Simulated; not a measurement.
# C2HGeSi: results and run times by method

C2HGeSi (SMILES [Si]=[C]1[CH]=[Ge]1) has 5 atoms, and is taken here as neutral and with spin multiplicity 2. A run at the r²SCAN-D4/def2-SVP level (83 basis functions) finished in 2.7 s, on 1 thread of an Intel Xeon 6975P-C (Granite Rapids). Every run below took under ten seconds.

Neighbour distances: Ge–C 1.88 to 2.00 Å, Si–C 1.79 Å, C–C 1.38 Å, C–H 1.08 Å. Single points, run with an electronic-structure code. Settings: unrestricted. Each run used 1 thread of an Intel Xeon 6975P-C (Granite Rapids).

| Method | Basis | Energy (hartree) | Wall time | Notes |
| --- | --- | --- | --- | --- |
| r²SCAN-D4 | def2-SVP (83 functions) | −2442.69029 | 2.7 s | no search from other starts |
| HF | STO-3G (38 functions) | −2412.57778 | 1.7 s |  |

No ratio is drawn from the two times, since the runs differ in settings.

The r²SCAN-D4/def2-SVP run was launched with `dft run input.yaml --threads 1 --pin off --max-ram 2610MiB --events-out events.jsonl --progress --plain --runs-dir runs`.

Times are wall-clock times, each measured once on a host shared with other jobs, which makes it rough. The program was a development build of December 2026, and later builds may differ in speed. Unless noted, its times include a search for a lower state from other starts. The results hold for the settings shown, and need not be converged.
